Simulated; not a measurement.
# The cost of calculations on AlSiH5S

AlSiH5S has 8 atoms, and is taken here as neutral and with spin multiplicity 1. A run at the CCSD(T)/def2-TZVPP level (196 basis functions) finished in 32 s, on 2 threads of an Arm Neoverse V2.

Neighbour distances: Al–S 2.63 Å, Al–Si 2.58 Å, S–H 1.34 to 1.35 Å, Si–H 1.49 to 1.50 Å. Single points, run with an electronic-structure code. Settings: def2-TZVPP (196 functions). Each run used 2 threads of an Arm Neoverse V2.
- PBE-D4: 2.0 s; energy −932.64512 hartree
- r²SCAN-D4: 4.3 s; energy −933.01511 hartree
- B3LYP-D4: 2.4 s; energy −933.18240 hartree
- PBE0-D4: 2.8 s; energy −932.72895 hartree, HOMO–LUMO gap 3.46 eV
- ωB97M-V: 9.0 s; energy −933.02568 hartree
- CCSD(T) (15 frozen orbitals): 32 s; energy −931.74002 hartree, correlation energy −0.46812 hartree

At the same numerical settings on the same kind of machine, r²SCAN-D4 took about 2.1 times as long as PBE-D4, ωB97M-V about 4.5 times and CCSD(T) about 16 times.

The CCSD(T) run was launched with `dft run in.yaml --threads 2 --pin off --events-out ev --progress --plain --max-ram 4352MiB`.

Each time is the wall time of a single run on a shared host, where other jobs can slow it. The program was a development build of December 2026, and later builds may differ in speed. Unless noted, its times include a search for a lower state from other starts. The results hold for the settings shown, and need not be converged.
